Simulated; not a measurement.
# How long does PBE0 take for SiHOBrF2?

SiHOBrF2 (SMILES O[Si](F)(F)Br) has 6 atoms, and is taken here as neutral and with spin multiplicity 3, which need not be its ground state. A run at the PBE0/def2-TZVPD level (229 basis functions) took 4.8 min, on 1 thread of an Intel Xeon at 2.5 GHz (Skylake/Cascade Lake). Every run below took under five minutes.

Neighbour distances: Si–Br 2.19 Å, Si–F 1.61 Å, Si–O 1.63 Å, O–H 0.97 Å. Single point, computed with an electronic-structure code. Settings: def2-TZVPD (229 functions); unrestricted. PBE0 took 4.8 min on 1 thread of an Intel Xeon at 2.5 GHz (Skylake/Cascade Lake). Result: energy −3138.59342 hartree.

Another geometry was used too. Neighbour distances: Si–Br 2.15 Å, Si–F 1.59 Å, Si–O 1.59 Å, O–H 0.95 Å. Single point, computed with an electronic-structure code. Settings: def2-SVP (97 functions); unrestricted; no search from other starts. r²SCAN-D4 took 15 s on 1 thread of an Intel Xeon at 2.5 GHz (Skylake/Cascade Lake). Result: energy −3138.31886 hartree.

The PBE0/def2-TZVPD run was launched with `dft run input.yaml --threads 1 --pin off --max-ram 2610MiB --events-out events.jsonl --progress --plain --runs-dir runs`.

Times are wall-clock times, each measured once on a shared host, where other jobs can slow it. The times of the program are those of a development build of December 2026. Unless noted, its times include a search for a lower state from other starts. Results belong to these settings; their convergence is not shown here.
